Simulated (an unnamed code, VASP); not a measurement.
# Timings for SnF4: PBE, HSE06 and more

The system is a crystal of composition SnF4. A run at the HSE06 level (5 atoms, 6×6×6 k mesh) needed 80 s in the unnamed code, on one NVIDIA H100 GPU and 2 threads of an AMD EPYC 7R13 (Zen 3).

Cell: 5 atoms, space group I4/mmm, edges of 4.792 Å, angles of 129.8°, 129.8° and 73.7°, 12.66 Å³ per atom. Single points with forces, stress and bands on a path, computed with the unnamed code. Settings: no spin polarisation.

| Method | Basis | k mesh | Gap (eV) | Pressure (GPa) | Largest force (eV/Å) | Wall time | Hardware |
| --- | --- | --- | --- | --- | --- | --- | --- |
| PBE | PAW, 420 eV | 8×8×8 | 3.47 | 7.8 | 0.364 | 3.4 s | 2 threads, AMD EPYC 7R13 (Zen 3) |
| r²SCAN | PAW, 500 eV | 8×8×8 | 4.22 | 1.2 | 0.034 | 6.1 s | 2 threads, AMD EPYC 7R13 (Zen 3) |
| HF | PAW, 420 eV | 6×6×6 | 16.09 | −2.9 | 0.902 | 2.6 min | 1 × NVIDIA H100 + 2 threads, AMD EPYC 7R13 (Zen 3) |
| HSE06 | PAW, 420 eV | 6×6×6 | 5.67 | 1.7 | 0.281 | 80 s | 1 × NVIDIA H100 + 2 threads, AMD EPYC 7R13 (Zen 3) |
| PBE0 | PAW, 420 eV | 6×6×6 | 6.43 | 1.6 | 0.277 | 2.1 min | 1 × NVIDIA H100 + 2 threads, AMD EPYC 7R13 (Zen 3) |

No ratio to PBE is drawn for r²SCAN, HSE06 or PBE0, since the runs differ in hardware or settings.

Starting cell: 5 atoms, space group I4/mmm, edges of 4.891 Å, angles of 131.1°, 131.1° and 71.7°, 13.01 Å³ per atom. Relaxations of cell and atoms, computed with VASP 6.6.1. Settings: plane waves to 600 eV with PAW (F, Sn_d); no spin polarisation.

| Method | k mesh | Relaxed volume (Å³/atom) | Gap (eV) |
| --- | --- | --- | --- |
| LDA | 10×10×10 | 12.23 | 3.25 |
| r²SCAN | 8×8×8 | 12.94 | 4.05 |

Each step of the r²SCAN (VASP) run was launched with `mpirun -np 1 vasp_std > vasp.out`.

Times are wall-clock times, each measured once on a shared host, where other jobs can slow it. Other jobs may have used the GPU too. The times of the unnamed code are those of a development build of December 2026. Gaps are read on the k mesh, which can miss the band edges. Results belong to these settings; their convergence is not shown here.
